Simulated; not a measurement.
# The cost of calculations on CH3AgF3P

CH3AgF3P (SMILES [CH3][Ag-][P+](F)(F)F) has 9 atoms, and is taken here as neutral and with spin multiplicity 1. A run at the CCSD(T)/def2-TZVPP level (264 basis functions) finished in 12 min, on 4 threads of an Arm Neoverse V1.

Neighbour distances: Ag–P 2.33 Å, Ag–C 2.09 Å, P–F 1.55 Å, C–H 1.09 Å. Single points, computed with an electronic-structure code. Settings: core potential. Each one ran with 4 threads of an Arm Neoverse V1.

| Method | Basis | Energy (hartree) | Correlation energy (hartree) | HOMO–LUMO gap (eV) | Dipole (D) | Wall time | Notes |
| --- | --- | --- | --- | --- | --- | --- | --- |
| LDA | def2-TZVPP (264 functions) | −824.29763 | – | 3.25 | – | 1.4 s |  |
| BLYP-D4 | def2-TZVPP (264 functions) | −828.00653 | – | 3.23 | – | 2.4 s |  |
| B97M-V | def2-TZVPP (264 functions) | −827.85671 | – | 3.34 | – | 11 s |  |
| r²SCAN-D4 | def2-TZVPP (264 functions) | −827.94999 | – | 3.50 | 2.76 | 6.5 s | also forces |
| CAM-B3LYP-D4 | def2-TZVPP (264 functions) | −827.95828 | – | 7.19 | – | 4.4 s |  |
| HSE06-D4 | def2-TZVPP (264 functions) | −827.57600 | – | 4.15 | – | 4.2 s |  |
| PBE0-D4 | def2-TZVPP (264 functions) | −827.59824 | – | 4.92 | – | 3.9 s |  |
| PBE-QIDH | def2-TZVPP (264 functions) | −827.41384 | – | – | – | 7.0 s | 9 frozen orbitals |
| MP2 | def2-QZVPP (476 functions) | −827.04045 | −1.97835 | – | – | 24 s | 9 frozen orbitals |
| RPA@PBE | def2-TZVPP (264 functions) | −827.52503 | −2.58819 | – | – | 8.0 s | 9 frozen orbitals |
| CCSD(T) | def2-TZVPP (264 functions) | −826.85989 | −1.82786 | – | – | 12 min | 9 frozen orbitals |

At the same numerical settings on the same kind of machine, PBE-QIDH/def2-TZVPP took about 4.8 times as long as LDA/def2-TZVPP, RPA@PBE/def2-TZVPP about 5.5 times and CCSD(T)/def2-TZVPP about 490 times. No ratio to LDA/def2-TZVPP is drawn for r²SCAN-D4/def2-TZVPP or MP2/def2-QZVPP, since the runs differ in settings.

The CCSD(T)/def2-TZVPP run was launched with `dft run in.yaml --threads 4 --pin off --events-out ev --progress --plain --max-ram 11315MiB`.

Times are wall-clock times, each measured once on a host shared with other jobs, which makes it rough. The times of the program are those of a development build of December 2026. Unless noted, its times include a search for a lower state from other starts. Results belong to these settings; their convergence is not shown here.
